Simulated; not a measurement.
# CH3S at 6 levels of theory: results, times and hardware

CH3S has 5 atoms, and is taken here with a charge of −1 and with spin multiplicity 1. A run at the CCSD(T)/def2-TZVPPD level (139 basis functions) finished in 12 s, on 2 threads of an Arm Neoverse V1.

Neighbour distances: C–S 1.65 Å, S–H 1.35 to 1.69 Å, C–H 1.11 Å. Single points, computed with an electronic-structure code. Settings: def2-TZVPPD (139 functions). Each run used 2 threads of an Arm Neoverse V1.

| Method | Energy (hartree) | Correlation energy (hartree) | HOMO–LUMO gap (eV) | Wall time | Notes |
| --- | --- | --- | --- | --- | --- |
| PBE-D4 | −437.76182 | – | – | 1.5 s |  |
| r²SCAN-D4 | −437.92622 | – | – | 2.7 s |  |
| B3LYP-D4 | −438.00633 | – | – | 2.1 s |  |
| PBE0-D4 | −437.78618 | – | 2.89 | 1.9 s |  |
| ωB97M-V | −437.91856 | – | – | 6.0 s |  |
| CCSD(T) | −437.41037 | −0.44699 | – | 12 s | 6 frozen orbitals |

At the same numerical settings on the same kind of machine, r²SCAN-D4 took about 1.9 times as long as PBE-D4, ωB97M-V about 4.1 times and CCSD(T) about 8.2 times. The highest filled level lies above zero in at least one run, where the extra charge is then held only by the finite basis.

The CCSD(T) run was launched with `dft run in.yaml --threads 2 --pin off --events-out ev --progress --plain --max-ram 4352MiB`.

Each time is the wall time of a single run on a shared host, where other jobs can slow it. The program was a development build of December 2026, and later builds may differ in speed. Unless noted, its times include a search for a lower state from other starts. The results hold for the settings shown, and need not be converged.
